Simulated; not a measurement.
# How long does CCSD(T) take for C5H12ClGaO?

C5H12ClGaO has 20 atoms, and is taken here with a charge of +1 and with spin multiplicity 2. A run at the CCSD(T)/def2-TZVPP level (444 basis functions) took 5.2 min, on one NVIDIA H100 GPU and 4 threads of an AMD EPYC 7R13 (Zen 3). Every run below took under ten minutes.

Neighbour distances include: Ga–Cl 2.16 Å, Ga–O 1.77 Å, Ga–C 1.95 Å, C–O 1.41 Å. Single points, computed with an electronic-structure code. Settings: unrestricted. Each run used one NVIDIA H100 GPU and 4 threads of an AMD EPYC 7R13 (Zen 3).

| Method | Basis | Energy (hartree) | Correlation energy (hartree) | Wall time | Notes |
| --- | --- | --- | --- | --- | --- |
| PBE-D4 | def2-TZVPP (444 functions) | −2657.09149 | – | 19 s |  |
| r²SCAN-D4 | def2-TZVPP (444 functions) | −2657.71698 | – | 21 s |  |
| B3LYP-D4 | def2-TZVPP (444 functions) | −2658.00396 | – | 16 s |  |
| PBE0-D4 | def2-TZVPP (444 functions) | −2657.18396 | – | 18 s |  |
| ωB97M-V | def2-TZVPP (444 functions) | −2657.62249 | – | 47 s |  |
| B2PLYP | def2-TZVPP (444 functions) | −2657.15224 | – | 30 s | 20 frozen orbitals |
| MP2 | def2-QZVPP (861 functions) | −2655.70136 | −1.80092 | 61 s | 20 frozen orbitals |
| CCSD(T) | def2-TZVPP (444 functions) | −2655.44613 | −1.61171 | 5.2 min | 20 frozen orbitals |

No ratio to PBE-D4/def2-TZVPP is drawn for the higher levels, because of different settings or searches for a lower state.

The CCSD(T)/def2-TZVPP run was launched with `dft run in.yaml --threads 4 --pin off --events-out ev --progress --plain --max-ram 46080MiB --backend cuda --devices 0, --max-vram 37GiB`.

Times are wall-clock times, each measured once on a host shared with other jobs, which makes it rough. Other jobs may have used the GPU too. The times of the program are those of a development build of December 2026. Unless noted, its times include a search for a lower state from other starts. Results belong to these settings; their convergence is not shown here.
